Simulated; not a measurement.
# How long does CCSD(T) take for C2H8InNO2?

C2H8InNO2 (SMILES C[N](C)[In]([OH])[OH]) has 14 atoms, and is taken here as neutral and with spin multiplicity 1. A run at the CCSD(T)/def2-SVP level (136 basis functions) finished in 33 s, on 4 threads of an Arm Neoverse V2.

Neighbour distances include: In–O 1.98 Å, In–N 2.00 Å, C–N 1.44 Å, O–H 0.96 Å. Single points, computed with an electronic-structure code. Settings: core potential. Each run used 4 threads of an Arm Neoverse V2.

| Method | Basis | Energy (hartree) | Correlation energy (hartree) | HOMO–LUMO gap (eV) | Dipole (D) | Wall time | Notes |
| --- | --- | --- | --- | --- | --- | --- | --- |
| LDA | def2-TZVPP (317 functions) | −473.90678 | – | 2.51 | – | 2.4 s |  |
| revPBE-D4 | def2-TZVPP (317 functions) | −476.49385 | – | 2.70 | – | 3.4 s |  |
| B97M-V | def2-TZVPP (317 functions) | −476.45039 | – | 3.02 | – | 17 s |  |
| r²SCAN-D4 | def2-TZVPP (317 functions) | −476.42559 | – | 3.11 | 2.02 | 8.5 s | also forces |
| HSE06-D4 | def2-TZVPP (317 functions) | −476.17320 | – | 4.06 | – | 6.0 s |  |
| PBE0-D4 | def2-TZVPP (317 functions) | −476.18954 | – | 4.83 | – | 6.0 s |  |
| ωB97X-V | def2-TZVPP (317 functions) | −476.39508 | – | 9.24 | – | 14 s |  |
| B2PLYP | def2-TZVPP (317 functions) | −476.07948 | – | – | – | 12 s | 9 frozen orbitals |
| MP2 | def2-TZVPP (317 functions) | −475.25699 | −1.34436 | – | – | 8.0 s | 9 frozen orbitals |
| RPA@PBE | def2-TZVPP (317 functions) | −475.89983 | −2.07194 | – | – | 15 s | 9 frozen orbitals |
| CCSD(T) | def2-SVP (136 functions) | −474.55819 | −1.00448 | – | – | 33 s | 9 frozen orbitals |

With matching settings and hardware, B2PLYP/def2-TZVPP took about 5.1 times as long as LDA/def2-TZVPP, MP2/def2-TZVPP about 3.4 times and RPA@PBE/def2-TZVPP about 6.2 times. No ratio to LDA/def2-TZVPP is drawn for r²SCAN-D4/def2-TZVPP or CCSD(T)/def2-SVP, since the runs differ in settings.

The CCSD(T)/def2-SVP run was launched with `dft run in.yaml --threads 4 --pin off --events-out ev --progress --plain --max-ram 11315MiB`.

Times are wall-clock times, each measured once on a shared host, where other jobs can slow it. The times of the program are those of a development build of December 2026. Unless noted, its times include a search for a lower state from other starts. Results belong to these settings; their convergence is not shown here.
